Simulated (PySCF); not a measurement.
# The cost of calculations on C6H9N2O

C6H9N2O (SMILES CCC(=O)[n+]1cc[nH]c1) has 18 atoms, and is taken here with a charge of +1 and with spin multiplicity 1. An NMR calculation at the PBE0/pcSseg-1 level (198 basis functions) finished in 22 s in PySCF, on 1 thread of an Intel Xeon 6975P-C (Granite Rapids). Every run below took under a minute.

Neighbour distances include: C–O 1.18 Å, C–N 1.32 to 1.49 Å, C–C 1.36 to 1.53 Å, N–H 1.01 Å. NMR calculations, run with PySCF 2.14.0 (with in-house routines). Settings: pcSseg-1 (198 functions); density fitting. Each one ran with 1 thread of an Intel Xeon 6975P-C (Granite Rapids).
- revPBE (continuum solvent, tetrahydrofuran): 18 s; mean C shielding 83.7 ppm, mean H shielding 26.62 ppm, HOMO–LUMO gap 4.16 eV
- PBE0 (also field gradients): 22 s; mean C shielding 85.5 ppm, mean H shielding 26.54 ppm, HOMO–LUMO gap 6.41 eV

No cost ratio is given, since the runs differ in settings.

Each time is the wall time of a single run on a host shared with other jobs, which makes it rough. Results belong to these settings; their convergence is not shown here.
